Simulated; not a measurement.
Timings for CH9BSi2: HF and r²SCAN

CH9BSi2 (SMILES [SiH2+][BH2-]C[SiH3]) has 13 atoms, and is taken here as neutral and with spin multiplicity 1. A run at the r²SCAN-D4/def2-SVP level (109 basis functions) needed 5.1 s, on 2 threads of an Intel Xeon at 2.5 GHz (Skylake/Cascade Lake). Every run below took under ten seconds.

Neighbour distances include: Si–C 1.89 Å, B–Si 1.94 Å, B–C 1.67 Å, Si–H 1.47 to 1.48 Å. Single points, run with an electronic-structure code. Each run used 2 threads of an Intel Xeon at 2.5 GHz (Skylake/Cascade Lake).

Method     Basis                     Energy (hartree)  Wall time  Notes
r²SCAN-D4  def2-SVP (109 functions)  −646.93894        5.1 s      no search from other starts
HF         STO-3G (37 functions)     −638.15891        1.1 s

No cost ratio is given, since the runs differ in settings.

The r²SCAN-D4/def2-SVP run was launched with:
    dft run input.yaml --threads 2 --pin off --max-ram 4350MiB --events-out events.jsonl --progress --plain --runs-dir runs

Times are wall-clock times, each measured once on a shared host, where other jobs can slow it. The program was a development build of December 2026, and later builds may differ in speed. Unless noted, its times include a search for a lower state from other starts. The results hold for the settings shown, and need not be converged.
